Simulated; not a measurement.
# The cost of calculations on Hf3BSi4O15

The system is a supercell of composition Hf3BSi4O15 with a charge of −1 per cell. A run at the HSE06 level (23 atoms, 1×1×1 shifted k mesh) needed 12 s, on one NVIDIA H100 GPU and 2 threads of an AMD EPYC 7R13 (Zen 3), building on an earlier run. Every run below took under a minute.

Cell: 23 atoms, edges of 6.647, 6.647 and 6.015 Å, angles of 90°, 11.55 Å³ per atom. Single points with forces, run with an electronic-structure code. Settings: a 1×1×1 shifted k mesh; no spin polarisation. Hardware for each run: one NVIDIA H100 GPU and 2 threads of an AMD EPYC 7R13 (Zen 3).

| Method | Basis | Gap (eV) | Largest force (eV/Å) | Wall time | Notes |
| --- | --- | --- | --- | --- | --- |
| PBE | PAW (an earlier set), 550 eV | 3.73 | 0.027 | 4.3 s |  |
| r²SCAN | PAW (an earlier set), 500 eV | 4.08 | 0.501 | 5.4 s |  |
| HSE06 | PAW (an earlier set), 420 eV | 5.03 | 0.659 | 12 s | started from an earlier run; also populations and analysis of states |

No ratio to PBE is drawn for r²SCAN or HSE06, since the runs differ in settings.

Each time is the wall time of a single run on a shared host, where other jobs can slow it. Other jobs may have used the GPU too. The program was a development build of December 2026, and later builds may differ in speed. Gaps lie between the cell's highest filled and lowest empty level on the k mesh. The 1×1×1 mesh is coarse, and a denser one would cost more. Results belong to these settings; their convergence is not shown here.
